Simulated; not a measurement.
# Zr4Si4 at 3 levels of theory: results, times and hardware

Zr4Si4 has 8 atoms, and is taken here as neutral and with spin multiplicity 1. A run at the PBE0-D4/def2-TZVP level (308 basis functions) finished in 30 s, on 4 threads of an Arm Neoverse V1, building on an earlier run. Every run below took under a minute.

Neighbour distances: Zr–Zr 2.83 to 4.17 Å, Zr–Si 2.50 to 2.84 Å, Si–Si 2.39 Å. Single points, computed with an electronic-structure code. Settings: def2-TZVP (308 functions); no search from other starts; core potential; started from an earlier run. Each run used 4 threads of an Arm Neoverse V1.

| Method | Energy (hartree) | HOMO–LUMO gap (eV) | Dipole (D) | Wall time | Notes |
| --- | --- | --- | --- | --- | --- |
| PBE-D4 | −1345.70738 | 0.57 | 3.05 | 14 s | also forces |
| r²SCAN-D4 | −1346.15164 | 0.66 | – | 30 s |  |
| PBE0-D4 | −1345.63985 | 1.72 | – | 30 s |  |

No ratio to PBE-D4 is drawn for r²SCAN-D4 or PBE0-D4, since the runs differ in settings.

The PBE0-D4 run was launched with `dft run in.yaml --threads 4 --pin off --events-out ev --progress --plain --max-ram 6963MiB`.

Times are wall-clock times, each measured once on a shared host, where other jobs can slow it. The program was a development build of December 2026, and later builds may differ in speed. Results belong to these settings; their convergence is not shown here.
